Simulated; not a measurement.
CH5FOSSi: results and run times by method

CH5FOSSi (SMILES CS[SiH](O)F) has 10 atoms, and is taken here as neutral and with spin multiplicity 1. A run at the CCSD(T)/def2-TZVPP level (247 basis functions) took 2.3 min, on 4 threads of an Arm Neoverse V1.

Neighbour distances include: Si–S 2.11 Å, Si–F 1.60 Å, C–S 1.82 Å, Si–O 1.63 Å. Single points, computed with an electronic-structure code. Hardware for each run: 4 threads of an Arm Neoverse V1.

Method     Basis                       Energy (hartree)  Correlation energy (hartree)  HOMO–LUMO gap (eV)  Dipole (D)  Wall time  Notes
PBE-D4     def2-TZVPP (247 functions)  −903.58851        –                             5.08                1.25        2.3 s      also forces
r²SCAN-D4  def2-TZVPP (247 functions)  −903.98490        –                             5.70                1.29        4.5 s      also forces
B3LYP-D4   def2-TZVPP (247 functions)  −904.19072        –                             6.74                1.29        4.4 s      also forces
PBE0-D4    def2-TZVPP (247 functions)  −903.65685        –                             7.24                –           2.9 s
ωB97X-V    def2-TZVPP (247 functions)  −903.95969        –                             11.69               –           7.5 s
B2PLYP     def2-TZVPP (247 functions)  −903.75303        –                             –                   –           5.0 s      13 frozen orbitals
MP2        def2-QZVPP (461 functions)  −902.89453        −1.04186                      –                   –           18 s       13 frozen orbitals
CCSD(T)    def2-TZVPP (247 functions)  −902.85605        −1.03465                      –                   –           2.3 min    13 frozen orbitals

At the same numerical settings on the same kind of machine, r²SCAN-D4/def2-TZVPP took about 1.9 times as long as PBE-D4/def2-TZVPP, and B3LYP-D4/def2-TZVPP about 1.9 times. No ratio to PBE-D4/def2-TZVPP is drawn for the other higher levels, since the runs differ in settings.

The CCSD(T)/def2-TZVPP run was launched with:
    dft run in.yaml --threads 4 --pin off --events-out ev --progress --plain --max-ram 10444MiB

Times are wall-clock times, each measured once on a shared host, where other jobs can slow it. The program was a development build of December 2026, and later builds may differ in speed. Unless noted, its times include a search for a lower state from other starts. The results hold for the settings shown, and need not be converged.
